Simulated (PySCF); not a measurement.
# How long does B3LYP take for C3H8BNO?

C3H8BNO (SMILES C=C1C[NH2+][BH2-]O1) has 14 atoms, and is taken here as neutral and with spin multiplicity 1. An NMR calculation at the B3LYP/pcSseg-1 level (142 basis functions) finished in 18 s in PySCF, on 1 thread of an Arm Neoverse N1.

Neighbour distances include: C–O 1.33 Å, C–N 1.47 Å, B–O 1.47 Å, C–C 1.34 to 1.52 Å. NMR calculations, computed with PySCF 2.14.0 (with in-house routines). Settings: pcSseg-1 (142 functions); density fitting.

| Method | Mean C shielding (ppm) | Mean H shielding (ppm) | HOMO–LUMO gap (eV) | Wall time | Hardware |
| --- | --- | --- | --- | --- | --- |
| BP86 | 83.7 | 27.88 | 4.30 | 29 s | 1 thread, Arm Neoverse N1 |
| PBE | 84.2 | 27.79 | 4.11 | 28 s | 1 thread, Arm Neoverse N1 |
| B3LYP | 81.3 | 28.05 | 5.62 | 18 s | 1 thread, Arm Neoverse N1 |
| PBE0 | 87.1 | 27.90 | 6.19 | 13 s | 1 thread, Arm Neoverse V1 |

With matching settings and hardware, B3LYP took about 0.62 times as long as PBE. A ratio under one can come from fewer iterations or a quieter host. No ratio to PBE is drawn for PBE0, since the runs differ in hardware.

Times are wall-clock times, each measured once on a host shared with other jobs, which makes it rough. Results belong to these settings; their convergence is not shown here.
